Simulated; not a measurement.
# C4H5ClF2O2: results and run times by method

C4H5ClF2O2 (SMILES O=COCCC(F)(F)Cl) has 14 atoms, and is taken here as neutral and with spin multiplicity 1. A run at the CCSD(T)/def2-SVP level (155 basis functions) took 71 s, on 4 threads of an Arm Neoverse V1.

Neighbour distances include: C–Cl 1.80 Å, C–F 1.34 to 1.35 Å, C–O 1.20 to 1.44 Å, C–C 1.52 to 1.53 Å. Single points, computed with an electronic-structure code. Hardware for each run: 4 threads of an Arm Neoverse V1.
- MP2 (def2-TZVPP, 360 functions; 13 frozen orbitals): 13 s; energy −964.51782 hartree, correlation energy −1.80181 hartree
- CCSD(T) (def2-SVP, 155 functions; 13 frozen orbitals): 71 s; energy −963.44616 hartree, correlation energy −1.49511 hartree

No ratio is drawn from the two times, since the runs differ in settings.

Another geometry was used too. Neighbour distances include: C–Cl 1.79 Å, C–F 1.34 to 1.35 Å, C–O 1.19 to 1.43 Å, C–C 1.52 to 1.53 Å. Single point, run with an electronic-structure code. Settings: def2-SVP (155 functions); no search from other starts. r²SCAN-D4 took 2.3 s on 4 threads of an Arm Neoverse V1. Result: energy −964.97873 hartree.

The CCSD(T)/def2-SVP run was launched with `dft run input.yaml --threads 4 --pin off --max-ram 7830MiB --events-out events.jsonl --progress --plain --runs-dir runs`.

Each time is the wall time of a single run on a host shared with other jobs, which makes it rough. The times of the program are those of a development build of December 2026. Unless noted, its times include a search for a lower state from other starts. The results hold for the settings shown, and need not be converged.
